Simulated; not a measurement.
# The cost of calculations on Mg5

Mg5 has 5 atoms, and is taken here with a charge of +1 and with spin multiplicity 2. A run at the CCSD(T)/def2-SVP level (90 basis functions) finished in 38 s, on 4 threads of an Arm Neoverse V1, building on an earlier run. Every run below took under a minute.

Neighbour distances: Mg–Mg 3.11 to 3.17 Å. Single points, computed with an electronic-structure code. Settings: unrestricted; no search from other starts; started from an earlier run. Each one ran with 4 threads of an Arm Neoverse V1.

| Method | Basis | Energy (hartree) | Correlation energy (hartree) | Wall time | Notes |
| --- | --- | --- | --- | --- | --- |
| PBE | def2-TZVP (160 functions) | −999.59001 | – | 3.6 s |  |
| B97M-V | def2-TZVP (160 functions) | −999.97195 | – | 15 s |  |
| r²SCAN | def2-TZVP (160 functions) | −1000.05499 | – | 12 s | also forces |
| HF | def2-TZVP (160 functions) | −997.84835 | – | 4.3 s |  |
| B3LYP | def2-TZVP (160 functions) | −1000.28274 | – | 7.0 s |  |
| BHLYP | def2-TZVP (160 functions) | −1000.17817 | – | 7.5 s |  |
| PBE0 | def2-TZVP (160 functions) | −999.67455 | – | 6.5 s |  |
| B2PLYP | def2-TZVP (160 functions) | −999.85361 | – | 7.5 s | 5 frozen orbitals |
| MP2 | def2-TZVP (160 functions) | −998.81777 | −0.96942 | 5.5 s | 5 frozen orbitals |
| RPA@PBE | def2-TZVP (160 functions) | −999.32096 | −1.50492 | 6.5 s | 5 frozen orbitals |
| CCSD(T) | def2-SVP (90 functions) | −997.71015 | −0.21818 | 38 s | 5 frozen orbitals |

No ratio to PBE/def2-TZVP is drawn for the higher levels, because of different settings or a start from an earlier run. ⟨S²⟩ of the unrestricted determinant reaches 0.93, against 0.75 for a pure spin state.

The CCSD(T)/def2-SVP run was launched with `dft run in.yaml --threads 4 --pin off --events-out ev --progress --plain --max-ram 3916MiB`.

Each time is the wall time of a single run on a host shared with other jobs, which makes it rough. The program was a development build of December 2026, and later builds may differ in speed. The results hold for the settings shown, and need not be converged.
